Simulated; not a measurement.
# What PBE and PBE0 cost for AlSiH4O

AlSiH4O has 7 atoms, and is taken here as neutral and with spin multiplicity 2. A geometry optimisation at the PBE0-D4/def2-TZVP level (129 basis functions) took 2.6 min, on 2 threads of an Arm Neoverse V2. Every run below took under five minutes.

Neighbour distances at the start include: Si–O 1.87 Å, Al–O 1.89 Å, Si–H 1.53 Å, Al–H 1.65 Å. Geometry optimisation, computed with an electronic-structure code. Settings: def2-TZVP (129 functions); unrestricted. PBE0-D4 took 2.6 min on 2 threads of an Arm Neoverse V2. Result: energy −609.25092 hartree, dipole 1.51 D.

Neighbour distances at the start include: Si–O 1.63 Å, Al–O 1.69 Å, Si–H 1.49 Å, Al–H 1.58 Å. Geometry optimisation, run with an electronic-structure code. Settings: def2-SVP (70 functions); unrestricted. PBE-D4 took 41 s on 2 threads of an Arm Neoverse V2. Result: energy −608.90283 hartree, dipole 2.10 D.

The PBE0-D4/def2-TZVP run was launched with `dft run in.yaml --threads 2 --pin off --events-out ev --progress --plain --max-ram 4352MiB`.

Each time is the wall time of a single run on a host shared with other jobs, which makes it rough. The program was a development build of December 2026, and later builds may differ in speed. Unless noted, its times include a search for a lower state from other starts. Results belong to these settings; their convergence is not shown here.
